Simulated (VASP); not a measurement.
# Na2TiSb2O at 2 levels of theory: results, times and hardware

The system is a supercell of composition Na2TiSb2O. A run at the r²SCAN+U level (6 atoms, 5×5×2 k mesh) needed 7.7 min in VASP, with 1 MPI rank on an Intel Xeon. Every run below took under ten minutes.

Cell: 6 atoms, edges of 4.152, 4.167 and 8.802 Å, angles of 76.2°, 76.4° and 90°, 23.92 Å³ per atom. Single points with forces and stress, run with VASP 6.6.1.

| Method | Basis | k mesh | Gap (eV) | Pressure (GPa) | Largest force (eV/Å) | Wall time | Hardware | Notes |
| --- | --- | --- | --- | --- | --- | --- | --- | --- |
| PBE+U | PAW (Na_pv, O, Sb, Ti_sv), 520 eV | 5×5×2 shifted | none | −2.3 | 2.655 | 6.2 min | 1 MPI rank, AMD EPYC 9R45 (Zen 5) | U = 1.3 eV on Ti; spin-polarised; also populations |
| r²SCAN+U | PAW (Na_pv, O, Sb, Ti_sv), 580 eV | 5×5×2 | none | −2.1 | 2.747 | 7.7 min | 1 MPI rank, Intel Xeon | U = 6.84 eV on Ti; no spin polarisation |

No ratio is drawn from the two times, since the runs differ in hardware and settings. The forces show that the atoms are well away from equilibrium. The time of r²SCAN+U includes a first step with PBE, which took 2.4 min.

Each step of the r²SCAN+U run was launched with `mpirun -np 1 vasp_std > vasp.out`.

Each time is the wall time of a single run on a host shared with other jobs, which makes it rough. The results hold for the settings shown, and need not be converged.
